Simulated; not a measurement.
# How long does HSE06 take for Mg10Se10?

The system is a slab of composition Mg10Se10. A run at the HSE06 level (20 atoms, 4×3×1 k mesh) took 31 s, on one NVIDIA GB300 GPU and 8 threads of an Arm Neoverse V2.

Cell: 20 atoms, edges of 4.198, 5.937 and 31.891 Å, angles of 90°. Single point with forces, populations and analysis of states, run with an electronic-structure code. Settings: plane waves to 420 eV with PAW; a 4×3×1 k mesh; no spin polarisation. HSE06 took 31 s on one NVIDIA GB300 GPU and 8 threads of an Arm Neoverse V2. Result: gap 3.69 eV, largest force 0.072 eV/Å.

Starting cell: 20 atoms, edges of 4.198, 5.937 and 31.891 Å, angles of 90°. Its atoms' positions may differ from those above. Relaxation of the atoms, computed with an electronic-structure code. Further output: populations. Settings: plane waves to 420 eV with PAW; a 6×4×1 k mesh; no spin polarisation. PBEsol took 12 s on one NVIDIA GB300 GPU and 8 threads of an Arm Neoverse V2. Result: gap 2.62 eV.

The HSE06 run was launched with `dft run in.yaml --threads 8 --pin off --max-ram 118750MiB --runs-dir r --events-out ev --progress --plain --backend cuda --devices 0,`.

Each time is the wall time of a single run on a host shared with other jobs, which makes it rough. Other jobs may have used the GPU too. The times of the program are those of a development build of December 2026. Gaps lie between the cell's highest filled and lowest empty level on the k mesh. Results belong to these settings; their convergence is not shown here.
